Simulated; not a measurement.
# Timings for Si3H3OF: HF and r²SCAN

Si3H3OF (SMILES F[Si]#[Si]O[SiH3]) has 8 atoms, and is taken here as neutral and with spin multiplicity 1. A run at the r²SCAN-D4/def2-SVP level (97 basis functions) finished in 1.9 s, on 1 thread of an Intel Xeon 6975P-C (Granite Rapids).

Neighbour distances: Si–Si 2.29 Å, Si–F 1.68 Å, Si–O 1.61 to 1.66 Å, Si–H 1.46 to 1.47 Å. Single points, computed with an electronic-structure code. Each one ran with 1 thread of an Intel Xeon 6975P-C (Granite Rapids).

| Method | Basis | Energy (hartree) | HOMO–LUMO gap (eV) | Wall time | Notes |
| --- | --- | --- | --- | --- | --- |
| r²SCAN-D4 | def2-SVP (97 functions) | −1044.76710 | 0.37 | 1.9 s | no search from other starts |
| HF | STO-3G (40 functions) | −1030.36802 | – | 0.22 s |  |

No ratio is drawn from the two times, since the runs differ in settings.

The r²SCAN-D4/def2-SVP run was launched with `dft run input.yaml --threads 1 --pin off --max-ram 2610MiB --events-out events.jsonl --progress --plain --runs-dir runs`.

Times are wall-clock times, each measured once on a shared host, where other jobs can slow it. The times of the program are those of a development build of December 2026. Unless noted, its times include a search for a lower state from other starts. Results belong to these settings; their convergence is not shown here.
